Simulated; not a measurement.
# Timings for AgSi32: PBE, HSE06 and more

The system is a supercell of composition AgSi32 with a charge of −1 per cell. A run at the HSE06 level (33 atoms, 1×1×1 shifted k mesh) took 19 s, on 8 threads of an Intel Xeon Platinum 8259CL (Cascade Lake), building on an earlier run. Every run below took under a minute.

Cell: 33 atoms, edges of 9.474 Å, angles of 109.5°, 19.84 Å³ per atom. Single points with forces, computed with an electronic-structure code. Settings: a 1×1×1 shifted k mesh; no spin polarisation. Hardware for each run: 8 threads of an Intel Xeon Platinum 8259CL (Cascade Lake).

| Method | Basis | Gap (eV) | Largest force (eV/Å) | Wall time | Notes |
| --- | --- | --- | --- | --- | --- |
| PBE | PAW (an earlier set), 550 eV | 0.44 | 0.005 | 5.7 s |  |
| r²SCAN | PAW (an earlier set), 500 eV | 0.49 | 0.139 | 6.5 s |  |
| HSE06 | PAW (an earlier set), 420 eV | – | 0.094 | 19 s | started from an earlier run; also populations and analysis of states |

No ratio to PBE is drawn for r²SCAN or HSE06, since the runs differ in settings. At one k point in this cell, the results of HSE06 may be off.

The HSE06 run was launched with `dft run input.yaml --threads 8 --pin off --max-ram 18841MiB --backend cpu --events-out ev --progress --plain --runs-dir out`.

Times are wall-clock times, each measured once on a shared host, where other jobs can slow it. The program was a development build of December 2026, and later builds may differ in speed. Gaps lie between the cell's highest filled and lowest empty level on the k mesh. The 1×1×1 mesh is coarse, and a denser one would cost more. The results hold for the settings shown, and need not be converged.
